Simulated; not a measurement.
# Ga64CN62O: results and run times by method

The system is a supercell of composition Ga64CN62O. A relaxation of the atoms at the HSE06 level (128 atoms, 1×1×1 k mesh) needed 11 min, on 16 threads of an Intel Xeon Platinum 8259CL (Cascade Lake).

Starting cell: 128 atoms, edges of 12.760, 12.760 and 10.378 Å, angles of 90°, 90° and 120°, 11.43 Å³ per atom. Relaxation of the atoms, computed with an electronic-structure code. Further output: field gradients. Settings: plane waves to 450 eV with PAW; a 1×1×1 k mesh; no spin polarisation. HSE06 took 11 min on 16 threads of an Intel Xeon Platinum 8259CL (Cascade Lake). Result: gap 2.88 eV.

Starting cell: 128 atoms, edges of 12.760, 12.760 and 10.378 Å, angles of 90°, 90° and 120°, 11.43 Å³ per atom. Its atoms' positions may differ from those above. Relaxation of the atoms, run with an electronic-structure code. Settings: plane waves to 450 eV with PAW; a 1×1×1 k mesh; no spin polarisation. PBE took 1.8 min on 8 threads of an Intel Xeon Platinum 8175M (Skylake). Result: gap 1.65 eV.

The HSE06 run was launched with `dft run input.yaml --threads 16 --pin off --max-ram 57344MiB --backend cpu --events-out ev --progress --plain --runs-dir out`.

Each time is the wall time of a single run on a shared host, where other jobs can slow it. The times of the program are those of a development build of December 2026. Gaps lie between the cell's highest filled and lowest empty level on the k mesh. The results hold for the settings shown, and need not be converged.
